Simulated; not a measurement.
# How long does HSE06 take for CaBe2Sb2?

The system is a crystal of composition CaBe2Sb2. A run at the HSE06 level (5 atoms, 6×6×2 k mesh) took 35 s, on 4 threads of an Arm Neoverse V1.

Cell: 5 atoms, space group P-3m1, edges of 4.189, 4.189 and 7.296 Å, angles of 90°, 90° and 120°, 22.17 Å³ per atom. Single points with forces and stress, computed with an electronic-structure code. Settings: plane waves to 420 eV with PAW; no spin polarisation. Each one ran with 4 threads of an Arm Neoverse V1.

| Method | k mesh | Gap (eV) | Pressure (GPa) | Largest force (eV/Å) | Wall time | Notes |
| --- | --- | --- | --- | --- | --- | --- |
| PBEsol | 6×6×4 | 0.23 | −1.7 | 0.017 | 2.1 s |  |
| HSE06 | 6×6×2 | 0.77 | −0.4 | 0.107 | 35 s | also fields on a grid |

No cost ratio is given, since the runs differ in settings.

The HSE06 run was launched with `dft run input.yaml --threads 4 --pin off --max-ram 4608MiB --backend cpu --events-out ev --progress --plain --runs-dir out`.

Each time is the wall time of a single run on a host shared with other jobs, which makes it rough. The times of the program are those of a development build of December 2026. Gaps are read on the k mesh, which can miss the band edges. The results hold for the settings shown, and need not be converged.
